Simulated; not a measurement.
# The cost of calculations on CH2OS

CH2OS has 5 atoms, and is taken here with a charge of +1 and with spin multiplicity 2. A run at the CCSD(T)/def2-TZVPP level (132 basis functions) finished in 17 s, on 2 threads of an Intel Xeon Platinum 8259CL (Cascade Lake). Every run below took under a minute.

Neighbour distances: C–S 1.61 Å, C–O 1.33 Å, O–H 0.96 Å, C–H 1.09 Å. Single points, run with an electronic-structure code. Settings: unrestricted. Each one ran with 2 threads of an Intel Xeon Platinum 8259CL (Cascade Lake).

| Method | Basis | Energy (hartree) | Correlation energy (hartree) | Wall time | Notes |
| --- | --- | --- | --- | --- | --- |
| PBE-D4 | def2-TZVPP (132 functions) | −512.13630 | – | 3.6 s |  |
| r²SCAN-D4 | def2-TZVPP (132 functions) | −512.34335 | – | 3.8 s |  |
| B3LYP-D4 | def2-TZVPP (132 functions) | −512.44898 | – | 2.8 s |  |
| PBE0-D4 | def2-TZVPP (132 functions) | −512.16356 | – | 2.9 s |  |
| ωB97M-V | def2-TZVPP (132 functions) | −512.36577 | – | 8.5 s |  |
| B2PLYP | def2-TZVPP (132 functions) | −512.21910 | – | 7.5 s | 7 frozen orbitals |
| MP2 | def2-QZVPP (244 functions) | −511.74531 | −0.56194 | 21 s | 7 frozen orbitals |
| CCSD(T) | def2-TZVPP (132 functions) | −511.74016 | −0.57309 | 17 s | 7 frozen orbitals |

No ratio to PBE-D4/def2-TZVPP is drawn for the higher levels, because of different settings or searches for a lower state.

The CCSD(T)/def2-TZVPP run was launched with `dft run in.yaml --threads 2 --pin off --events-out ev --progress --plain --max-ram 4352MiB`.

Each time is the wall time of a single run on a shared host, where other jobs can slow it. The program was a development build of December 2026, and later builds may differ in speed. Unless noted, its times include a search for a lower state from other starts. The results hold for the settings shown, and need not be converged.
